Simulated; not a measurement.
How long does r²SCAN take for CH6N2Na?

CH6N2Na (SMILES C[NH+]1[NH2+][Na-]1) has 10 atoms, and is taken here with a charge of +1 and with spin multiplicity 1. A run at the r²SCAN-D4/def2-SVP level (87 basis functions) needed 1.4 s, on 2 threads of an Intel Xeon Platinum 8488C (Sapphire Rapids). Every run below took under ten seconds.

Neighbour distances include: Na–N 2.31 to 2.35 Å, N–N 1.44 Å, C–N 1.46 Å, N–H 1.02 to 1.03 Å. Single points, computed with an electronic-structure code. Hardware for each run: 2 threads of an Intel Xeon Platinum 8488C (Sapphire Rapids).

Method     Basis                    Energy (hartree)  Wall time  Notes
r²SCAN-D4  def2-SVP (87 functions)  −313.02277        1.4 s      no search from other starts
HF         STO-3G (30 functions)    −308.18227        0.12 s

No ratio is drawn from the two times, since the runs differ in settings.

The r²SCAN-D4/def2-SVP run was launched with:
    dft run input.yaml --threads 2 --pin off --max-ram 4350MiB --events-out events.jsonl --progress --plain --runs-dir runs

Times are wall-clock times, each measured once on a shared host, where other jobs can slow it. The times of the program are those of a development build of December 2026. Unless noted, its times include a search for a lower state from other starts. The results hold for the settings shown, and need not be converged.
